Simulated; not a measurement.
What r²SCAN and CCSD(T) cost for B2PH5F2

B2PH5F2 (SMILES FB[PH2+][BH2-]F) has 10 atoms, and is taken here as neutral and with spin multiplicity 1. A run at the CCSD(T)/def2-SVP level (99 basis functions) needed 29 s, on 2 threads of an AMD EPYC (Zen 3). Every run below took under a minute.

Neighbour distances: B–P 1.93 to 2.23 Å, B–F 1.32 to 1.36 Å, P–H 1.42 Å, B–H 1.20 to 1.22 Å. Single points, run with an electronic-structure code. Each run used 2 threads of an AMD EPYC (Zen 3).

Method   Basis                       Energy (hartree)  Correlation energy (hartree)  Wall time  Notes
MP2      def2-TZVPP (236 functions)  −592.96355        −0.87297                      16 s       9 frozen orbitals
CCSD(T)  def2-SVP (99 functions)     −592.40204        −0.73921                      29 s       9 frozen orbitals

No ratio is drawn from the two times, since the runs differ in settings.

Another geometry was used too. Neighbour distances: B–P 1.87 to 2.04 Å, B–F 1.31 to 1.38 Å, P–H 1.38 Å, B–H 1.17 to 1.19 Å. Single point, computed with an electronic-structure code. Settings: def2-SVP (99 functions); no search from other starts. r²SCAN-D4 took 4.2 s on 2 threads of an AMD EPYC (Zen 3). Result: energy −593.36145 hartree.

The CCSD(T)/def2-SVP run was launched with:
    dft run input.yaml --threads 2 --pin off --max-ram 4350MiB --events-out events.jsonl --progress --plain --runs-dir runs

Each time is the wall time of a single run on a shared host, where other jobs can slow it. The program was a development build of December 2026, and later builds may differ in speed. Unless noted, its times include a search for a lower state from other starts. The results hold for the settings shown, and need not be converged.
